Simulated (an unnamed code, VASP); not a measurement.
The cost of calculations on Cs7MnSn8I24

The system is a supercell of composition Cs7MnSn8I24 with a charge of −1 per cell. A run at the HSE06 level (40 atoms, 1×1×1 shifted k mesh) took 56 s in the unnamed code, on one NVIDIA GB200 GPU and 8 threads of an Arm Neoverse V2.

Cell: 40 atoms, edges of 12.314 Å, angles of 90°, 46.69 Å³ per atom. Single point with forces, populations and analysis of states, computed with the unnamed code. Settings: plane waves to 420 eV with PAW; a 1×1×1 shifted k mesh; spin-polarised; symmetry off. HSE06 took 56 s on one NVIDIA GB200 GPU and 8 threads of an Arm Neoverse V2. Result: largest force 0.024 eV/Å.

At one k point in this cell, the results of HSE06 may be off.

Cell: 40 atoms, edges of 12.314 Å, angles of 90°, 46.69 Å³ per atom. Its atoms' positions may differ from those above. Single point with forces, stress, populations and fields on a grid, run with VASP 6.6.1. Settings: plane waves to 520 eV with PAW (Cs_sv, I, Mn_pv, Sn_d); a 1×1×1 shifted k mesh; spin-polarised; symmetry off; total moment held; PBEsol. Result: largest force 0.168 eV/Å, net moment 1.00 μB.

The HSE06 run was launched with:
    dft run in.yaml --threads 8 --pin off --max-ram 118750MiB --runs-dir r --events-out ev --progress --plain --backend cuda --devices 0, --max-vram 170GiB

Times are wall-clock times, each measured once on a shared host, where other jobs can slow it. Other jobs may have used the GPU too. The times of the unnamed code are those of a development build of December 2026. With spin, its times can include a search for a lower state. The results hold for the settings shown, and need not be converged.
